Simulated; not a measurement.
# C2H14NO3Si3Ta: results and run times by method

C2H14NO3Si3Ta has 24 atoms, and is taken here as neutral and with spin multiplicity 3, which need not be its ground state. A run at the RPA@PBE/def2-TZVP level (421 basis functions) took 8.5 s, on one NVIDIA H100 GPU and 2 threads of an AMD EPYC 7R13 (Zen 3), building on an earlier run. Every run below took under a minute.

Neighbour distances include: Ta–O 1.93 to 1.94 Å, Ta–N 1.97 Å, Si–O 1.66 to 1.67 Å, C–N 1.41 Å. Single points, computed with an electronic-structure code. Settings: def2-TZVP (421 functions); unrestricted; no search from other starts; core potential; started from an earlier run. Hardware for each run: one NVIDIA H100 GPU and 2 threads of an AMD EPYC 7R13 (Zen 3).

| Method | Energy (hartree) | Correlation energy (hartree) | Wall time | Notes |
| --- | --- | --- | --- | --- |
| BLYP-D4 | −1290.88796 | – | 5.5 s | density fitting |
| PBE-D4 | −1290.13239 | – | 6.0 s | density fitting |
| r²SCAN-D4 | −1290.73896 | – | 8.5 s | density fitting |
| PBE0-D4 | −1290.18704 | – | 4.8 s | density fitting |
| ωB97M-V | −1290.66264 | – | 12 s | density fitting |
| RPA@PBE | −1289.51807 | −3.12175 | 8.5 s | 21 frozen orbitals |

No ratio to PBE-D4 is drawn for the higher levels, because of different settings or a start from an earlier run. A busy host probably lengthened these runs.

The RPA@PBE run was launched with `dft run in.yaml --threads 2 --pin off --events-out ev --progress --plain --max-ram 22528MiB --backend cuda --devices 0, --max-vram 18GiB`.

Each time is the wall time of a single run on a shared host, where other jobs can slow it. Other jobs may have used the GPU too. The program was a development build of December 2026, and later builds may differ in speed. The results hold for the settings shown, and need not be converged.
